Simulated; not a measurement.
# Sn3S3 at 6 levels of theory: results, times and hardware

Sn3S3 has 6 atoms, and is taken here as neutral and with spin multiplicity 1. A run at the CCSD(T)/def2-SVP level (132 basis functions) took 30 s, on 4 threads of an Arm Neoverse V1, building on an earlier run. Every run below took under a minute.

Neighbour distances: Sn–S 2.40 to 2.72 Å. Single points, run with an electronic-structure code. Settings: no search from other starts; core potential; started from an earlier run. Each one ran with 4 threads of an Arm Neoverse V1.
- PBE-D4 (def2-TZVP, 261 functions; also forces): 6.0 s; energy −1837.29533 hartree, HOMO–LUMO gap 2.04 eV, dipole 2.67 D
- r²SCAN-D4 (def2-TZVP, 261 functions): 12 s; energy −1837.94474 hartree, HOMO–LUMO gap 2.26 eV
- HF (def2-TZVP, 261 functions): 9.5 s; energy −1832.91461 hartree, HOMO–LUMO gap 7.63 eV
- LC-ωPBE (def2-TZVP, 261 functions): 8.0 s; energy −1837.46543 hartree, HOMO–LUMO gap 7.37 eV
- PBE0-D4 (def2-TZVP, 261 functions): 12 s; energy −1837.39408 hartree, HOMO–LUMO gap 3.43 eV
- CCSD(T) (def2-SVP, 132 functions; 27 frozen orbitals): 30 s; energy −1833.21347 hartree, correlation energy −0.73120 hartree

No ratio to PBE-D4/def2-TZVP is drawn for the higher levels, since the runs differ in settings.

The CCSD(T)/def2-SVP run was launched with `dft run in.yaml --threads 4 --pin off --events-out ev --progress --plain --max-ram 4787MiB`.

Each time is the wall time of a single run on a shared host, where other jobs can slow it. The times of the program are those of a development build of December 2026. The results hold for the settings shown, and need not be converged.
